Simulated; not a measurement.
# How long does CCSD(T) take for Si3N2H10OF?

Si3N2H10OF has 17 atoms, and is taken here as neutral and with spin multiplicity 2. A run at the CCSD(T)/def2-TZVPP level (390 basis functions) finished in 89 s, on one NVIDIA H100 GPU and 4 threads of an AMD EPYC 7R13 (Zen 3). Every run below took under five minutes.

Neighbour distances include: Si–F 1.63 Å, Si–O 1.68 Å, Si–N 1.73 to 2.09 Å, Si–H 1.47 to 1.49 Å. The geometry need not be a minimum. Single points, computed with an electronic-structure code. Settings: unrestricted.

| Method | Basis | Energy (hartree) | Correlation energy (hartree) | Wall time | Hardware | Notes |
| --- | --- | --- | --- | --- | --- | --- |
| LDA | def2-TZVPP (390 functions) | −1153.75179 | – | 4.4 s | 1 × NVIDIA H100 + 4 threads, AMD EPYC 7R13 (Zen 3) |  |
| PBE-D4 | def2-TZVPP (390 functions) | −1158.59655 | – | 4.1 s | 1 × NVIDIA H100 + 4 threads, AMD EPYC 7R13 (Zen 3) |  |
| B97M-V | def2-TZVPP (390 functions) | −1159.05332 | – | 7.5 s | 1 × NVIDIA H100 + 4 threads, AMD EPYC 7R13 (Zen 3) |  |
| r²SCAN-D4 | def2-TZVPP (390 functions) | −1159.14485 | – | 9.0 s | 1 × NVIDIA H100 + 4 threads, AMD EPYC 7R13 (Zen 3) |  |
| HF | STO-3G (57 functions) | −1141.98624 | – | 0.55 s | 4 threads, AMD EPYC 7R13 (Zen 3) |  |
| B3LYP-D4 | def2-TZVPP (390 functions) | −1159.45146 | – | 3.6 s | 1 × NVIDIA H100 + 4 threads, AMD EPYC 7R13 (Zen 3) |  |
| PBE0-D4 | def2-TZVPP (390 functions) | −1158.69247 | – | 8.0 s | 1 × NVIDIA H100 + 4 threads, AMD EPYC 7R13 (Zen 3) |  |
| ωB97M-V | def2-TZVPP (390 functions) | −1159.19086 | – | 12 s | 1 × NVIDIA H100 + 4 threads, AMD EPYC 7R13 (Zen 3) |  |
| PBE-QIDH | def2-TZVPP (390 functions) | −1158.39497 | – | 8.5 s | 1 × NVIDIA H100 + 4 threads, AMD EPYC 7R13 (Zen 3) | 19 frozen orbitals |
| MP2 | def2-QZVPP (738 functions) | −1157.56702 | −1.40150 | 11 s | 1 × NVIDIA H100 + 4 threads, AMD EPYC 7R13 (Zen 3) | 19 frozen orbitals |
| RPA@PBE | def2-TZVPP (390 functions) | −1158.16287 | −2.14623 | 8.0 s | 1 × NVIDIA H100 + 4 threads, AMD EPYC 7R13 (Zen 3) | 19 frozen orbitals |
| CCSD(T) | def2-TZVPP (390 functions) | −1157.52916 | −1.40604 | 89 s | 1 × NVIDIA H100 + 4 threads, AMD EPYC 7R13 (Zen 3) | 19 frozen orbitals |

No ratio to PBE-D4/def2-TZVPP is drawn for the higher levels, because of different settings or searches for a lower state.

The CCSD(T)/def2-TZVPP run was launched with `dft run in.yaml --threads 4 --pin off --events-out ev --progress --plain --max-ram 66560MiB --backend cuda --devices 0, --max-vram 37GiB`.

Times are wall-clock times, each measured once on a host shared with other jobs, which makes it rough. Other jobs may have used the GPU too. The program was a development build of December 2026, and later builds may differ in speed. Unless noted, its times include a search for a lower state from other starts. The results hold for the settings shown, and need not be converged.
